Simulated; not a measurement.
# Ba8Zr8O23F: results and run times by method

The system is a supercell of composition Ba8Zr8O23F with a charge of −1 per cell. A run at the HSE06 level (40 atoms, 1×1×1 shifted k mesh) needed 9.3 s, on one NVIDIA GB200 GPU and 8 threads of an Arm Neoverse V2.

Cell: 40 atoms, edges of 8.362 Å, angles of 90°, 14.62 Å³ per atom. Single point with forces, populations and analysis of states, run with an electronic-structure code. Settings: plane waves to 420 eV with PAW; a 1×1×1 shifted k mesh; no spin polarisation; symmetry off. HSE06 took 9.3 s on one NVIDIA GB200 GPU and 8 threads of an Arm Neoverse V2. Result: gap 0.51 eV, largest force 0.086 eV/Å.

At one k point in this cell, the results of HSE06 may be off.

Starting cell: 40 atoms, edges of 8.362 Å, angles of 90°, 14.62 Å³ per atom. Its atoms' positions may differ from those above. Relaxation of the atoms, computed with an electronic-structure code. Further output: populations. Settings: plane waves to 420 eV with PAW; a 1×1×1 shifted k mesh; no spin polarisation; symmetry off. PBEsol took 5.4 s on one NVIDIA GB200 GPU and 8 threads of an Arm Neoverse V2. Result: gap 0.12 eV.

The HSE06 run was launched with `dft run in.yaml --threads 8 --pin off --max-ram 118750MiB --runs-dir r --events-out ev --progress --plain --backend cuda --devices 0, --max-vram 170GiB`.

Times are wall-clock times, each measured once on a shared host, where other jobs can slow it. Other jobs may have used the GPU too. The program was a development build of December 2026, and later builds may differ in speed. Gaps lie between the cell's highest filled and lowest empty level on the k mesh. The 1×1×1 mesh is coarse, and a denser one would cost more. The results hold for the settings shown, and need not be converged.
